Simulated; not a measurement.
# The cost of calculations on B5

B5 has 5 atoms, and is taken here as neutral and with spin multiplicity 4, which need not be its ground state. A run at the CCSD(T)/def2-TZVPP level (155 basis functions) took 50 s, on 4 threads of an Arm Neoverse N1, building on an earlier run. Every run below took under a minute.

Neighbour distances: B–B 1.56 to 1.76 Å. Single points, computed with an electronic-structure code. Settings: unrestricted; no search from other starts; started from an earlier run. Each one ran with 4 threads of an Arm Neoverse N1.

| Method | Basis | Energy (hartree) | Correlation energy (hartree) | Wall time | Notes |
| --- | --- | --- | --- | --- | --- |
| PBE-D4 | def2-TZVP (155 functions) | −123.76149 | – | 3.0 s |  |
| r²SCAN-D4 | def2-TZVP (155 functions) | −123.87891 | – | 11 s |  |
| HF | def2-TZVP (155 functions) | −123.12447 | – | 3.2 s |  |
| LC-ωPBE | def2-TZVP (155 functions) | −123.79245 | – | 6.5 s |  |
| PBE0-D4 | def2-TZVP (155 functions) | −123.77476 | – | 4.4 s |  |
| ωB97M-V | def2-TZVP (155 functions) | −123.88032 | – | 22 s |  |
| PBE-QIDH | def2-TZVP (155 functions) | −123.72755 | – | 5.5 s | 5 frozen orbitals |
| MP2 | def2-TZVP (155 functions) | −123.52395 | −0.39948 | 2.2 s | 5 frozen orbitals |
| RPA@PBE | def2-TZVP (155 functions) | −123.81485 | −0.74488 | 4.0 s | 5 frozen orbitals |
| CCSD(T) | def2-TZVPP (155 functions) | −123.58861 | −0.46415 | 50 s | 5 frozen orbitals |

No ratio to PBE-D4/def2-TZVP is drawn for the higher levels, because of different settings or a start from an earlier run. The T1 diagnostic reaches 0.059, so coupled cluster is less dependable here than usual.

The CCSD(T)/def2-TZVPP run was launched with `dft run in.yaml --threads 4 --pin off --events-out ev --progress --plain --max-ram 3916MiB`.

Times are wall-clock times, each measured once on a shared host, where other jobs can slow it. The program was a development build of December 2026, and later builds may differ in speed. Results belong to these settings; their convergence is not shown here.
